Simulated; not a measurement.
# The cost of calculations on CH5FSi2

CH5FSi2 (SMILES C[SiH](F)[SiH]) has 9 atoms, and is taken here as neutral and with spin multiplicity 1. A run at the r²SCAN-D4/def2-SVP level (89 basis functions) took 1.7 s, on 1 thread of an Intel Xeon Platinum 8488C (Sapphire Rapids). Every run below took under ten seconds.

Neighbour distances include: Si–Si 2.28 Å, Si–F 1.64 Å, Si–C 1.91 Å, Si–H 1.48 to 1.50 Å. Single points, run with an electronic-structure code. Each run used 1 thread of an Intel Xeon Platinum 8488C (Sapphire Rapids).
- r²SCAN-D4 (def2-SVP, 89 functions; no search from other starts): 1.7 s; energy −719.50392 hartree
- HF (STO-3G, 33 functions): 0.22 s; energy −709.50598 hartree

No cost ratio is given, since the runs differ in settings.

The r²SCAN-D4/def2-SVP run was launched with `dft run input.yaml --threads 1 --pin off --max-ram 2610MiB --events-out events.jsonl --progress --plain --runs-dir runs`.

Times are wall-clock times, each measured once on a host shared with other jobs, which makes it rough. The program was a development build of December 2026, and later builds may differ in speed. Unless noted, its times include a search for a lower state from other starts. The results hold for the settings shown, and need not be converged.
